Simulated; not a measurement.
# CH3CuOSn at 4 levels of theory: results, times and hardware

CH3CuOSn (SMILES C[O][Sn][Cu]) has 7 atoms, and is taken here as neutral and with spin multiplicity 1. A run at the CCSD(T)/def2-SVP level (100 basis functions) needed 20 s, on 2 threads of an Arm Neoverse V2. Every run below took under a minute.

Neighbour distances: Cu–Sn 2.46 Å, Sn–O 2.03 Å, C–O 1.40 Å, C–H 1.11 Å. Single points, computed with an electronic-structure code. Settings: core potential. Each one ran with 2 threads of an Arm Neoverse V2.
- PBE0 (def2-TZVPD, 208 functions; also forces): 7.5 s; energy −1969.65297 hartree, HOMO–LUMO gap 2.88 eV, dipole 1.27 D
- MP2 (def2-TZVPP, 218 functions; 11 frozen orbitals): 6.6 s; energy −1968.39594 hartree, correlation energy −1.58994 hartree
- CCSD(T) (def2-SVP, 100 functions; 11 frozen orbitals): 20 s; energy −1967.25842 hartree, correlation energy −0.83119 hartree

No ratio to PBE0/def2-TZVPD is drawn for MP2/def2-TZVPP or CCSD(T)/def2-SVP, since the runs differ in settings.

Another geometry was used too. Neighbour distances: Cu–Sn 2.53 Å, Sn–O 2.08 Å, C–O 1.39 Å, C–H 1.09 Å. Single point, computed with an electronic-structure code. Settings: def2-SVP (100 functions); no search from other starts; core potential. r²SCAN-D4 took 2.4 s on 2 threads of an Arm Neoverse V2. Result: energy −1969.62521 hartree.

The CCSD(T)/def2-SVP run was launched with `dft run input.yaml --threads 2 --pin off --max-ram 4350MiB --events-out events.jsonl --progress --plain --runs-dir runs`.

Each time is the wall time of a single run on a shared host, where other jobs can slow it. The times of the program are those of a development build of December 2026. Unless noted, its times include a search for a lower state from other starts. The results hold for the settings shown, and need not be converged.
